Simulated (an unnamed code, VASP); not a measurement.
Timings for HfPd: PBE, B3LYP and more

The system is a crystal of composition HfPd. A relaxation of cell and atoms at the B3LYP level (2 atoms, 4×4×4 k mesh) finished in 35 s in the unnamed code, on 2 threads of an Intel Xeon 6975P-C (Granite Rapids).

Starting cell: 2 atoms, space group Pm-3m, edges of 3.306 Å, angles of 90°, 18.06 Å³ per atom. Relaxations of cell and atoms, run with the unnamed code. Settings: no spin polarisation.

Method  Basis              k mesh  Relaxed volume (Å³/atom)  Gap (eV)  Wall time  Hardware
PBE-D4  all-electron LAPW  8×8×8   18.17                     none      49 s       1 thread, Arm Neoverse V2
revPBE  all-electron LAPW  8×8×8   18.81                     none      60 s       1 thread, Arm Neoverse V2
HF      PAW, 420 eV        4×4×4   19.59                     none      1.9 min    2 threads, Arm Neoverse V1
B3LYP   PAW, 420 eV        4×4×4   18.64                     none      35 s       2 threads, Intel Xeon 6975P-C (Granite Rapids)
B3LYP   PAW, 420 eV        4×4×4   18.64                     none      33 s       1 × NVIDIA H100 + 2 threads, AMD EPYC 7R13 (Zen 3)
HSE06   PAW, 420 eV        4×4×4   18.14                     none      40 s       2 threads, Arm Neoverse V2

No ratio to PBE-D4 is drawn for B3LYP (CPU), B3LYP (GPU) or HSE06, since the runs differ in hardware and settings.

The cell is the same as at the start above. Single points, computed with VASP 6.6.1. Settings: no spin polarisation.

Method  Basis                    k mesh  Gap (eV)  Pressure (GPa)  Hardware                                                 Notes
PBE     PAW (Hf_pv, Pd), 500 eV  4×4×4   none      1.6             1 MPI rank, Intel Xeon Platinum 8488C (Sapphire Rapids)
r²SCAN  PAW (Hf_pv, Pd), 550 eV  6×6×6   none      −0.2            1 MPI rank, AMD EPYC 7R13 (Zen 3)
PBE0    PAW (Hf_pv, Pd), 400 eV  4×4×4   none      −2.2            1 MPI rank, AMD EPYC 7R13 (Zen 3)                        also fields on a grid

Starting cell: 2 atoms, space group Pm-3m, edges of 3.315 Å, angles of 90°, 18.22 Å³ per atom. Relaxation of cell and atoms, computed with VASP 6.6.1. Settings: plane waves to 550 eV with PAW (Hf_pv, Pd); a 10×10×10 k mesh; no spin polarisation. r²SCAN result: relaxed volume 17.98 Å³/atom, no gap.

The B3LYP (CPU) run was launched with:
    dft run input.yaml --threads 2 --pin off --max-ram 5632MiB --backend cpu --events-out ev --progress --plain --runs-dir out

Each time is the wall time of a single run on a shared host, where other jobs can slow it. Other jobs may have used the GPU too. The unnamed code was a development build of December 2026, and later builds may differ in speed. The 4×4×4 mesh is coarse, and a denser one would cost more. The results hold for the settings shown, and need not be converged.
